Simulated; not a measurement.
# LiMgHSeO2: results and run times by method

LiMgHSeO2 has 6 atoms, and is taken here as neutral and with spin multiplicity 1. A run at the r²SCAN-D4/def2-SVP level (92 basis functions) finished in 0.58 s, on 2 threads of an AMD EPYC 9R45 (Zen 5).

Neighbour distances include: Mg–Se 2.39 Å, Se–O 1.96 Å, Li–Se 2.58 Å, Mg–O 1.72 to 1.96 Å. Single points, computed with an electronic-structure code. Each run used 2 threads of an AMD EPYC 9R45 (Zen 5).
- r²SCAN-D4 (def2-SVP, 92 functions; no search from other starts): 0.58 s; energy −2759.73290 hartree
- HF (STO-3G, 43 functions): 0.12 s; energy −2726.39003 hartree

No ratio is drawn from the two times, since the runs differ in settings.

The r²SCAN-D4/def2-SVP run was launched with `dft run input.yaml --threads 2 --pin off --max-ram 4350MiB --events-out events.jsonl --progress --plain --runs-dir runs`.

Each time is the wall time of a single run on a shared host, where other jobs can slow it. The program was a development build of December 2026, and later builds may differ in speed. Unless noted, its times include a search for a lower state from other starts. The results hold for the settings shown, and need not be converged.
